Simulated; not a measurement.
What HF and r²SCAN cost for C5H6BCl

C5H6BCl (SMILES CC1=CBC=C1Cl) has 13 atoms, and is taken here as neutral and with spin multiplicity 1. A run at the r²SCAN-D4/def2-SVP level (132 basis functions) took 1.6 s, on 2 threads of an Intel Xeon 6975P-C (Granite Rapids). Every run below took under ten seconds.

Neighbour distances include: C–Cl 1.71 Å, C–C 1.34 to 1.50 Å, B–C 1.57 Å, C–H 1.08 to 1.09 Å. Single points, run with an electronic-structure code. Each one ran with 2 threads of an Intel Xeon 6975P-C (Granite Rapids).

Method     Basis                     Energy (hartree)  HOMO–LUMO gap (eV)  Wall time  Notes
r²SCAN-D4  def2-SVP (132 functions)  −678.67178        1.97                1.6 s      no search from other starts
HF         STO-3G (45 functions)     −669.41175        –                   0.28 s

No cost ratio is given, since the runs differ in settings.

The r²SCAN-D4/def2-SVP run was launched with:
    dft run input.yaml --threads 2 --pin off --max-ram 5220MiB --events-out events.jsonl --progress --plain --runs-dir runs

Times are wall-clock times, each measured once on a host shared with other jobs, which makes it rough. The times of the program are those of a development build of December 2026. Unless noted, its times include a search for a lower state from other starts. The results hold for the settings shown, and need not be converged.
